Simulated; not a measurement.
# The cost of calculations on Hf2S2

Hf2S2 has 4 atoms, and is taken here with a charge of +1 and with spin multiplicity 4, which need not be its ground state. A run at the CCSD(T)/def2-TZVP level (154 basis functions) finished in 28 s, on 4 threads of an Arm Neoverse V1, building on an earlier run. Every run below took under a minute.

Neighbour distances: Hf–Hf 2.92 Å, Hf–S 2.39 Å. Single points, run with an electronic-structure code. Settings: def2-TZVP (154 functions); unrestricted; no search from other starts; core potential; started from an earlier run. Each one ran with 4 threads of an Arm Neoverse V1.

| Method | Energy (hartree) | Correlation energy (hartree) | Wall time | Notes |
| --- | --- | --- | --- | --- |
| LDA | −889.32770 | – | 1.9 s |  |
| PBE-D4 | −891.99493 | – | 4.0 s |  |
| B97M-V | −892.08536 | – | 17 s |  |
| r²SCAN-D4 | −892.27771 | – | 12 s |  |
| HF | −889.90982 | – | 8.0 s |  |
| PBE0-D4 | −891.98226 | – | 7.0 s |  |
| ωB97M-V | −892.06439 | – | 32 s |  |
| PBE-QIDH | −891.60633 | – | 11 s | 10 frozen orbitals |
| RPA@PBE | −891.13053 | −1.29689 | 7.0 s | 10 frozen orbitals |
| CCSD(T) | −890.80417 | −0.89434 | 28 s | 10 frozen orbitals |

No ratio to PBE-D4 is drawn for the higher levels, because of different settings or a start from an earlier run.

The CCSD(T) run was launched with `dft run in.yaml --threads 4 --pin off --events-out ev --progress --plain --max-ram 3916MiB`.

Times are wall-clock times, each measured once on a host shared with other jobs, which makes it rough. The times of the program are those of a development build of December 2026. Results belong to these settings; their convergence is not shown here.
